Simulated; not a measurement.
# How long does PBE0 take for C2H7Bi?

C2H7Bi has 10 atoms, and is taken here as neutral and with spin multiplicity 3, which need not be its ground state. A run at the PBE0-D4/def2-TZVP level (154 basis functions) needed 3.4 s, on 4 threads of an Arm Neoverse V1. Every run below took under ten seconds.

Neighbour distances: C–Bi 2.31 Å, C–C 1.52 Å, Bi–H 1.80 Å, C–H 1.10 Å. Single points, run with an electronic-structure code. Settings: def2-TZVP (154 functions); unrestricted; no search from other starts; core potential. Each run used 4 threads of an Arm Neoverse V1.

| Method | Energy (hartree) | Wall time | Notes |
| --- | --- | --- | --- |
| PBE-D4 | −294.81095 | 2.2 s | started from an earlier run |
| r²SCAN-D4 | −294.94590 | 4.9 s | started from an earlier run |
| PBE0-D4 | −294.79940 | 3.4 s |  |

No ratio to PBE-D4 is drawn for r²SCAN-D4 or PBE0-D4, because of different settings or a start from an earlier run.

The PBE0-D4 run was launched with `dft run in.yaml --threads 4 --pin off --events-out ev --progress --plain --max-ram 3916MiB`.

Each time is the wall time of a single run on a shared host, where other jobs can slow it. The times of the program are those of a development build of December 2026. The results hold for the settings shown, and need not be converged.
